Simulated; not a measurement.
# How long does r²SCAN take for C5H3N3O?

C5H3N3O (SMILES N#Cc1[nH]ncc1C=O) has 12 atoms, and is taken here as neutral and with spin multiplicity 1. A run at the r²SCAN-D4/def2-SVP level (141 basis functions) took 5.7 s, on 2 threads of an Intel Xeon at 2.5 GHz (Skylake/Cascade Lake). Every run below took under ten seconds.

Neighbour distances include: C–O 1.20 Å, N–N 1.32 Å, C–N 1.15 to 1.35 Å, C–C 1.40 to 1.45 Å. Single points, computed with an electronic-structure code. Hardware for each run: 2 threads of an Intel Xeon at 2.5 GHz (Skylake/Cascade Lake).
- r²SCAN-D4 (def2-SVP, 141 functions; no search from other starts): 5.7 s; energy −431.21213 hartree, HOMO–LUMO gap 3.30 eV
- HF (STO-3G, 48 functions): 1.0 s; energy −423.74465 hartree

No ratio is drawn from the two times, since the runs differ in settings.

The r²SCAN-D4/def2-SVP run was launched with `dft run input.yaml --threads 2 --pin off --max-ram 5220MiB --events-out events.jsonl --progress --plain --runs-dir runs`.

Each time is the wall time of a single run on a shared host, where other jobs can slow it. The times of the program are those of a development build of December 2026. Unless noted, its times include a search for a lower state from other starts. The results hold for the settings shown, and need not be converged.
